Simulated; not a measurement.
Timings for TaNH4OClF3: PBE and PBE0

TaNH4OClF3 has 11 atoms, and is taken here as neutral and with spin multiplicity 1. A geometry optimisation at the PBE0-D4/def2-SVP level (140 basis functions) took 46 s, on 4 threads of an Arm Neoverse V1. Every run below took under a minute.

Neighbour distances at the start include: Ta–F 1.86 to 1.89 Å, Ta–O 1.87 Å, Ta–N 2.10 Å, Cl–H 1.34 Å. No bond of normal length joins TaNH3OF3 and HCl, which come within 2.25 Å. Geometry optimisation, computed with an electronic-structure code. Settings: def2-SVP (140 functions); core potential. PBE0-D4 took 46 s on 4 threads of an Arm Neoverse V1. Result: energy −948.37418 hartree, dipole 4.16 D.

Neighbour distances at the start include: Ta–F 1.88 to 1.91 Å, Ta–O 1.99 Å, Ta–N 1.97 Å, Cl–H 1.34 Å. No bond of normal length joins TaNH3OF3 and HCl, which come within 2.20 Å. Geometry optimisation, run with an electronic-structure code. Settings: def2-SVP (140 functions); core potential. PBE-D4 took 31 s on 4 threads of an Arm Neoverse V1. Result: energy −948.39514 hartree, dipole 2.10 D.

The PBE0-D4 run was launched with:
    dft run input.yaml --threads 4 --pin off --max-ram 5120MiB --backend cpu --events-out ev --progress --plain --runs-dir out

Each time is the wall time of a single run on a shared host, where other jobs can slow it. The times of the program are those of a development build of December 2026. Unless noted, its times include a search for a lower state from other starts. The results hold for the settings shown, and need not be converged.
